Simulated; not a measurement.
What PBEsol and HSE06 cost for Si127C128Sb

The system is a supercell of composition Si127C128Sb with a charge of +1 per cell. A run at the HSE06 level (256 atoms, 1×1×1 shifted k mesh) needed 3.2 min, on one NVIDIA GB200 GPU and 8 threads of an Arm Neoverse V2.

Cell: 256 atoms, edges of 12.312, 10.663 and 20.152 Å, angles of 90°, 10.33 Å³ per atom. Single point with forces, populations and analysis of states, run with an electronic-structure code. Settings: plane waves to 420 eV with PAW; a 1×1×1 shifted k mesh; no spin polarisation; symmetry off. HSE06 took 3.2 min on one NVIDIA GB200 GPU and 8 threads of an Arm Neoverse V2. Result: gap 3.48 eV, largest force 0.157 eV/Å.

Starting cell: 256 atoms, edges of 12.312, 10.663 and 20.152 Å, angles of 90°, 10.33 Å³ per atom. Its atoms' positions may differ from those above. Relaxation of the atoms, run with an electronic-structure code. Further output: populations. Settings: plane waves to 420 eV with PAW; a 1×1×1 shifted k mesh; no spin polarisation; symmetry off. PBEsol took 11 s on one NVIDIA GB200 GPU and 8 threads of an Arm Neoverse V2. Result: gap 2.44 eV.

The HSE06 run was launched with:
    dft run in.yaml --threads 8 --pin off --max-ram 118750MiB --runs-dir r --events-out ev --progress --plain --backend cuda --devices 0, --max-vram 170GiB

Each time is the wall time of a single run on a shared host, where other jobs can slow it. Other jobs may have used the GPU too. The times of the program are those of a development build of December 2026. Gaps lie between the cell's highest filled and lowest empty level on the k mesh. Results belong to these settings; their convergence is not shown here.
